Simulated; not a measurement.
# GeSiH6S: results and run times by method

GeSiH6S (SMILES [SiH3][S][GeH3]) has 9 atoms, and is taken here as neutral and with spin multiplicity 3, which need not be its ground state. A run at the PBE0/def2-TZVPD level (197 basis functions) took 20 s, on 2 threads of an Arm Neoverse V2. Every run below took under a minute.

Neighbour distances: Ge–S 2.24 Å, Si–S 2.14 Å, Ge–H 1.53 to 1.54 Å, Si–H 1.49 Å. Single point, computed with an electronic-structure code. Settings: def2-TZVPD (197 functions); unrestricted. PBE0 took 20 s on 2 threads of an Arm Neoverse V2. Result: energy −2767.63344 hartree.

Another geometry was used too. Neighbour distances: Ge–S 2.19 Å, Si–S 2.16 Å, Ge–H 1.50 Å, Si–H 1.45 to 1.46 Å. Single point, run with an electronic-structure code. Settings: def2-SVP (98 functions); unrestricted; no search from other starts. r²SCAN-D4 took 3.3 s on 2 threads of an Arm Neoverse V2. Result: energy −2767.58546 hartree.

The PBE0/def2-TZVPD run was launched with `dft run input.yaml --threads 2 --pin off --max-ram 4350MiB --events-out events.jsonl --progress --plain --runs-dir runs`.

Each time is the wall time of a single run on a shared host, where other jobs can slow it. The program was a development build of December 2026, and later builds may differ in speed. Unless noted, its times include a search for a lower state from other starts. The results hold for the settings shown, and need not be converged.
